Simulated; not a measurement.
The cost of calculations on CH2AlF2O

CH2AlF2O has 7 atoms, and is taken here as neutral and with spin multiplicity 2. A run at the CCSD(T)/def2-SVP level (84 basis functions) took 12 s, on 1 thread of an AMD EPYC 9R45 (Zen 5). Every run below took under a minute.

Neighbour distances: Al–F 1.65 Å, Al–O 1.68 Å, C–O 1.34 Å, C–H 1.09 Å. Single points, computed with an electronic-structure code. Settings: def2-SVP (84 functions); unrestricted. Each run used 1 thread of an AMD EPYC 9R45 (Zen 5).

Method   Energy (hartree)  Correlation energy (hartree)  Wall time  Notes
PBE      −555.99234        –                             1.4 s
r²SCAN   −556.28795        –                             2.7 s
HF       −554.51660        –                             0.56 s
B3LYP    −556.47451        –                             1.7 s
ωB97M-V  −556.34865        –                             7.2 s
MP2      −555.24034        −0.72374                      0.68 s     9 frozen orbitals
CCSD(T)  −555.27590        −0.75930                      12 s       9 frozen orbitals

No ratio to PBE is drawn for the higher levels, because of different settings or searches for a lower state. MP2 gives 95 % of the correlation energy of CCSD(T).

The CCSD(T) run was launched with:
    dft run in.yaml --threads 1 --pin off --max-ram 3480MiB --events-out events.jsonl --progress --plain --runs-dir runs

Times are wall-clock times, each measured once on a shared host, where other jobs can slow it. The times of the program are those of a development build of December 2026. Unless noted, its times include a search for a lower state from other starts. Results belong to these settings; their convergence is not shown here.
